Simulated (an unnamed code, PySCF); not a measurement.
# The cost of calculations on InH2SF3

InH2SF3 (SMILES [F][In-]([F])([F])[SH2+]) has 7 atoms, and is taken here as neutral and with spin multiplicity 1. A run at the CCSD(T)/def2-TZVPP level (213 basis functions) needed 3.2 min in the unnamed code, on 4 threads of an Arm Neoverse V1.

Neighbour distances: In–S 2.68 Å, In–F 1.93 to 1.95 Å, S–H 1.35 Å. Single points, computed with the unnamed code. Settings: core potential. Hardware for each run: 4 threads of an Arm Neoverse V1.

| Method | Basis | Energy (hartree) | Correlation energy (hartree) | HOMO–LUMO gap (eV) | Dipole (D) | Wall time | Notes |
| --- | --- | --- | --- | --- | --- | --- | --- |
| BLYP-D4 | def2-TZVPP (213 functions) | −889.25922 | – | 5.08 | – | 1.9 s |  |
| revPBE-D4 | def2-TZVPP (213 functions) | −889.19818 | – | 5.26 | – | 1.8 s |  |
| B97M-V | def2-TZVPP (213 functions) | −889.10570 | – | 5.85 | – | 9.5 s |  |
| r²SCAN | def2-TZVPP (213 functions) | −889.23795 | – | – | 4.72 | 4.7 s | also forces |
| BHLYP-D4 | def2-TZVPP (213 functions) | −889.12577 | – | 9.95 | – | 3.0 s |  |
| HSE06-D4 | def2-TZVPP (213 functions) | −888.86769 | – | 6.94 | – | 3.1 s |  |
| PBE0-D4 | def2-TZVPP (213 functions) | −888.88881 | – | 7.72 | – | 2.9 s |  |
| PBE-QIDH | def2-TZVPP (213 functions) | −888.56379 | – | – | – | 5.5 s | 12 frozen orbitals |
| MP2 | def2-QZVPP (383 functions) | −888.01104 | −1.51008 | – | – | 16 s | 12 frozen orbitals |
| RPA@PBE | def2-TZVPP (213 functions) | −888.22693 | −1.84449 | – | – | 7.0 s | 12 frozen orbitals |
| CCSD(T) | def2-TZVPP (213 functions) | −887.74955 | −1.27721 | – | – | 3.2 min | 12 frozen orbitals |

With matching settings and hardware, PBE-QIDH/def2-TZVPP took about 3.0 times as long as BLYP-D4/def2-TZVPP, RPA@PBE/def2-TZVPP about 3.8 times and CCSD(T)/def2-TZVPP about 100 times. No ratio to BLYP-D4/def2-TZVPP is drawn for r²SCAN/def2-TZVPP or MP2/def2-QZVPP, since the runs differ in settings.

Neighbour distances: In–S 2.68 Å, In–F 1.93 to 1.95 Å, S–H 1.35 Å. Single points, computed with PySCF 2.14.0. Settings: def2-TZVPP (213 functions); density fitting; core potential. Each one ran with 2 threads of an Intel Xeon 6975P-C (Granite Rapids).

| Method | Energy (hartree) | Correlation energy (hartree) | HOMO–LUMO gap (eV) | Dipole (D) | Notes |
| --- | --- | --- | --- | --- | --- |
| PBE-D4 | −888.86569 | – | 5.19 | 4.65 |  |
| r²SCAN-D4 | −889.23933 | – | 5.84 | 4.71 |  |
| PBE0-D4 | −888.88886 | – | 7.72 | 4.74 |  |
| PBE-QIDH | −888.56366 | – | – | – | 12 frozen orbitals |
| MP2 | −887.69972 | −1.22757 | – | – | 12 frozen orbitals |
| CCSD(T) | −887.74966 | −1.27750 | – | – | 12 frozen orbitals |

MP2 gives 96 % of the correlation energy of CCSD(T).

The CCSD(T)/def2-TZVPP (unnamed code) run was launched with `dft run in.yaml --threads 4 --pin off --events-out ev --progress --plain --max-ram 10444MiB`.

Each time is the wall time of a single run on a host shared with other jobs, which makes it rough. The unnamed code was a development build of December 2026, and later builds may differ in speed. Unless noted, its times include a search for a lower state from other starts. Results belong to these settings; their convergence is not shown here.
